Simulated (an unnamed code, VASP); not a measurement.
# Timings for ZnSnN2: PBE and r²SCAN

The system is a crystal of composition ZnSnN2. A run at the r²SCAN level (8 atoms, 8×8×8 k mesh) finished in 43 s in the unnamed code, on 2 threads of an Arm Neoverse V1.

Cell: 8 atoms, space group I-42d, edges of 5.846 Å, angles of 132.1°, 132.1° and 70.1°, 13.48 Å³ per atom. Single points with forces, stress and bands on a path, computed with the unnamed code. Settings: an 8×8×8 k mesh; no spin polarisation. Hardware for each run: 2 threads of an Arm Neoverse V1.

| Method | Basis | Gap (eV) | Pressure (GPa) | Largest force (eV/Å) | Wall time |
| --- | --- | --- | --- | --- | --- |
| PBE | PAW, 420 eV | 0.09 | 4.8 | 0.153 | 20 s |
| r²SCAN | PAW, 500 eV | 0.39 | 0.0 | 0.000 | 43 s |

No cost ratio is given, since the runs differ in settings.

Starting cell: 8 atoms, space group I-42d, edges of 5.837 Å, angles of 132.2°, 132.2° and 70°, 13.39 Å³ per atom. Relaxation of cell and atoms, run with VASP 6.6.1. Settings: plane waves to 660 eV with PAW (N, Sn_d, Zn); an 8×8×8 k mesh; no spin polarisation; r²SCAN+rVV10. Result: relaxed volume 13.42 Å³/atom, gap 0.39 eV.

The r²SCAN run was launched with `dft run input.yaml --threads 2 --pin off --max-ram 3686MiB --backend cpu --events-out ev --progress --plain --runs-dir out`.

Each time is the wall time of a single run on a host shared with other jobs, which makes it rough. The unnamed code was a development build of December 2026, and later builds may differ in speed. Gaps are read on the k mesh, which can miss the band edges. The results hold for the settings shown, and need not be converged.
